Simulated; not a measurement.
# What PBE and CCSD(T) cost for PbI2

PbI2 has 3 atoms, and is taken here with a charge of +1 and with spin multiplicity 4, which need not be its ground state. A run at the CCSD(T)/def2-SVP level (78 basis functions) needed 4.5 s, on 4 threads of an Intel Xeon Platinum 8581C (Emerald Rapids), building on an earlier run. Every run below took under a minute.

Neighbour distances: Pb–I 3.21 Å, I–I 3.08 Å. Single points, computed with an electronic-structure code. Settings: unrestricted; no search from other starts; core potential; started from an earlier run. Each run used 4 threads of an Intel Xeon Platinum 8581C (Emerald Rapids).

| Method | Basis | Energy (hartree) | Correlation energy (hartree) | Wall time | Notes |
| --- | --- | --- | --- | --- | --- |
| LDA | def2-TZVP (150 functions) | −786.92233 | – | 0.85 s |  |
| PBE-D4 | def2-TZVP (150 functions) | −788.03911 | – | 1.2 s |  |
| r²SCAN-D4 | def2-TZVP (150 functions) | −788.34303 | – | 2.1 s |  |
| PBE0-D4 | def2-TZVP (150 functions) | −788.04624 | – | 2.1 s |  |
| ωB97M-V | def2-TZVP (150 functions) | −787.89626 | – | 23 s |  |
| B2PLYP | def2-TZVP (150 functions) | −787.45056 | – | 9.5 s | 12 frozen orbitals |
| MP2 | def2-TZVP (150 functions) | −786.24125 | −1.31780 | 3.7 s | 12 frozen orbitals |
| RPA@PBE | def2-TZVP (150 functions) | −786.54539 | −1.68051 | 3.0 s | 12 frozen orbitals |
| CCSD(T) | def2-SVP (78 functions) | −785.21488 | −0.31806 | 4.5 s | 12 frozen orbitals |

No ratio to PBE-D4/def2-TZVP is drawn for the higher levels, because of different settings or a start from an earlier run.

The CCSD(T)/def2-SVP run was launched with `dft run in.yaml --threads 4 --pin off --events-out ev --progress --plain --max-ram 3916MiB`.

Each time is the wall time of a single run on a shared host, where other jobs can slow it. The program was a development build of December 2026, and later builds may differ in speed. The results hold for the settings shown, and need not be converged.
